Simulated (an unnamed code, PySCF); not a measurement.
C5H3BrO2 at 4 levels of theory: results, times and hardware

C5H3BrO2 (SMILES O=C1C=C(Br)C(=O)C1) has 11 atoms, and is taken here as neutral and with spin multiplicity 1. A run at the CCSD(T)/def2-SVP level (145 basis functions) took 34 s in the unnamed code, on 4 threads of an Arm Neoverse V2.

Neighbour distances: C–Br 1.86 Å, C–O 1.21 to 1.22 Å, C–C 1.36 to 1.53 Å, C–H 1.10 to 1.11 Å. Single points, run with the unnamed code. Each one ran with 4 threads of an Arm Neoverse V2.

Method   Basis                       Energy (hartree)  Correlation energy (hartree)  Wall time  Notes
MP2      def2-TZVPP (307 functions)  −2914.83866       −1.50315                      8.4 s      16 frozen orbitals
CCSD(T)  def2-SVP (145 functions)    −2913.92621       −1.30390                      34 s       16 frozen orbitals

No ratio is drawn from the two times, since the runs differ in settings.

Another geometry was used too. Neighbour distances: C–Br 1.86 Å, C–O 1.20 Å, C–C 1.34 to 1.52 Å, C–H 1.08 to 1.09 Å. TDDFT calculation with polarisability, computed with PySCF 2.14.0 (with in-house routines). Settings: def2-SVPD (211 functions); density fitting; PBE0 (6 singlets and 2 triplets). Result: lowest singlet excitation 3.04 eV, HOMO–LUMO gap 4.73 eV.

Another geometry was used too. Neighbour distances: C–Br 1.87 Å, C–O 1.20 Å, C–C 1.34 to 1.52 Å, C–H 1.08 to 1.09 Å. Single point, computed with the unnamed code. Settings: def2-SVP (145 functions); no search from other starts. r²SCAN-D4 took 1.8 s on 4 threads of an Arm Neoverse V2. Result: energy −2916.16352 hartree.

The CCSD(T)/def2-SVP run was launched with:
    dft run input.yaml --threads 4 --pin off --max-ram 7830MiB --events-out events.jsonl --progress --plain --runs-dir runs

Each time is the wall time of a single run on a host shared with other jobs, which makes it rough. The unnamed code was a development build of December 2026, and later builds may differ in speed. Unless noted, its times include a search for a lower state from other starts. The results hold for the settings shown, and need not be converged.
